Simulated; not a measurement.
# MgZrSi: results and run times by method

The system is a crystal of composition MgZrSi. A relaxation of cell and atoms at the r²SCAN level (6 atoms, 10×10×6 k mesh) finished in 3.3 min, on 1 thread of an Arm Neoverse V1. Every run below took under five minutes.

Starting cell: 6 atoms, space group Cmcm, edges of 5.307, 5.307 and 5.586 Å, angles of 90°, 90° and 134.9°, 18.59 Å³ per atom. Relaxation of cell and atoms, run with an electronic-structure code. Settings: plane waves to 500 eV with PAW; a 10×10×6 k mesh; no spin polarisation. r²SCAN took 3.3 min on 1 thread of an Arm Neoverse V1. Result: relaxed volume 18.62 Å³/atom, no gap.

Starting cell: 6 atoms, space group Cmcm, edges of 5.256, 5.256 and 5.540 Å, angles of 90°, 90° and 134.4°, 18.21 Å³ per atom. Relaxation of cell and atoms, run with an electronic-structure code. Settings: plane waves to 420 eV with PAW; a 10×10×6 k mesh; no spin polarisation. PBEsol took 98 s on 1 thread of an Arm Neoverse V2. Result: relaxed volume 18.21 Å³/atom, no gap.

The r²SCAN run was launched with `dft run input.yaml --threads 1 --pin off --max-ram 2560MiB --backend cpu --events-out ev --progress --plain --runs-dir out`.

Each time is the wall time of a single run on a shared host, where other jobs can slow it. The times of the program are those of a development build of December 2026. The results hold for the settings shown, and need not be converged.
